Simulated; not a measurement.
# CHCl2Si2 at 2 levels of theory: results, times and hardware

CHCl2Si2 (SMILES Cl[Si]C=[Si]Cl) has 6 atoms, and is taken here as neutral and with spin multiplicity 2. A run at the r²SCAN-D4/def2-SVP level (91 basis functions) needed 4.8 s, on 2 threads of an Arm Neoverse V2. Every run below took under ten seconds.

Neighbour distances: Si–Cl 2.07 Å, Si–C 1.82 Å, C–H 1.08 Å. Single points, computed with an electronic-structure code. Settings: unrestricted. Each one ran with 2 threads of an Arm Neoverse V2.
- r²SCAN-D4 (def2-SVP, 91 functions; no search from other starts): 4.8 s; energy −1537.45502 hartree
- HF (STO-3G, 42 functions): 0.73 s; energy −1518.34155 hartree

No cost ratio is given, since the runs differ in settings. ⟨S²⟩ of the unrestricted determinant reaches 1.25, against 0.75 for a pure spin state.

The r²SCAN-D4/def2-SVP run was launched with `dft run input.yaml --threads 2 --pin off --max-ram 4350MiB --events-out events.jsonl --progress --plain --runs-dir runs`.

Each time is the wall time of a single run on a host shared with other jobs, which makes it rough. The program was a development build of December 2026, and later builds may differ in speed. Unless noted, its times include a search for a lower state from other starts. Results belong to these settings; their convergence is not shown here.
